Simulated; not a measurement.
# The cost of calculations on TiNCl

TiNCl has 3 atoms, and is taken here as neutral and with spin multiplicity 7, which need not be its ground state. A run at the CCSDT(Q)/def2-SVP level (63 basis functions) took 48 s, on one NVIDIA H100 GPU and 2 threads of an AMD EPYC 7R13 (Zen 3). Every run below took under five minutes.

Neighbour distances: Ti–Cl 2.23 Å, Ti–N 2.01 Å. Single points, computed with an electronic-structure code. Settings: def2-SVP (63 functions); unrestricted.

| Method | Energy (hartree) | Correlation energy (hartree) | Wall time | Hardware | Notes |
| --- | --- | --- | --- | --- | --- |
| PBE | −1363.41833 | – | 42 s | 1 thread, AMD EPYC 7R13 (Zen 3) |  |
| r²SCAN | −1363.82668 | – | 2.4 min | 1 thread, AMD EPYC 7R13 (Zen 3) |  |
| HF | −1362.01188 | – | 11 s | 1 thread, AMD EPYC 7R13 (Zen 3) |  |
| B3LYP | −1363.92858 | – | 28 s | 1 thread, AMD EPYC 7R13 (Zen 3) |  |
| PBE0 | −1363.49165 | – | 21 s | 1 thread, AMD EPYC 7R13 (Zen 3) |  |
| ωB97M-V | −1363.80656 | – | 1.8 min | 1 thread, AMD EPYC 7R13 (Zen 3) |  |
| B2PLYP | −1363.44608 | – | 30 s | 1 thread, AMD EPYC 7R13 (Zen 3) | 15 frozen orbitals |
| RPA@PBE | −1362.44296 | −0.51505 | 48 s | 1 thread, AMD EPYC 7R13 (Zen 3) | 15 frozen orbitals |
| CCSD(T) | −1362.28840 | −0.27711 | 1.8 min | 1 thread, AMD EPYC 7R13 (Zen 3) | 15 frozen orbitals |
| CCSDT(Q) | −1362.28993 | −0.27864 | 48 s | 1 × NVIDIA H100 + 2 threads, AMD EPYC 7R13 (Zen 3) | 15 frozen orbitals |

No ratio to PBE is drawn for the higher levels, because of different hardware or searches for a lower state. CCSDT(Q) lies 1.53 millihartree below CCSD(T). A busy host probably lengthened the run of CCSDT(Q).

The CCSDT(Q) run was launched with `dft run in.yaml --threads 2 --pin off --events-out ev --progress --plain --max-ram 24576MiB --backend cuda --devices 0, --max-vram 18GiB`.

Times are wall-clock times, each measured once on a host shared with other jobs, which makes it rough. Other jobs may have used the GPU too. The program was a development build of December 2026, and later builds may differ in speed. Unless noted, its times include a search for a lower state from other starts. Results belong to these settings; their convergence is not shown here.
